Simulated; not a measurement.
# The cost of calculations on CHB3

CHB3 (SMILES B1=[B-]2[B+]C12) has 5 atoms, and is taken here as neutral and with spin multiplicity 1. A run at the r²SCAN-D4/def2-SVP level (61 basis functions) finished in 0.94 s, on 1 thread of an Arm Neoverse V2. Every run below took under ten seconds.

Neighbour distances: B–C 1.52 to 1.75 Å, B–B 1.52 Å, C–H 1.08 Å. Single points, computed with an electronic-structure code. Each one ran with 1 thread of an Arm Neoverse V2.

| Method | Basis | Energy (hartree) | HOMO–LUMO gap (eV) | Wall time | Notes |
| --- | --- | --- | --- | --- | --- |
| r²SCAN-D4 | def2-SVP (61 functions) | −112.82647 | 1.49 | 0.94 s | no search from other starts |
| HF | STO-3G (21 functions) | −110.67790 | – | 0.08 s |  |

No cost ratio is given, since the runs differ in settings.

The r²SCAN-D4/def2-SVP run was launched with `dft run input.yaml --threads 1 --pin off --max-ram 2610MiB --events-out events.jsonl --progress --plain --runs-dir runs`.

Times are wall-clock times, each measured once on a shared host, where other jobs can slow it. The times of the program are those of a development build of December 2026. Unless noted, its times include a search for a lower state from other starts. Results belong to these settings; their convergence is not shown here.
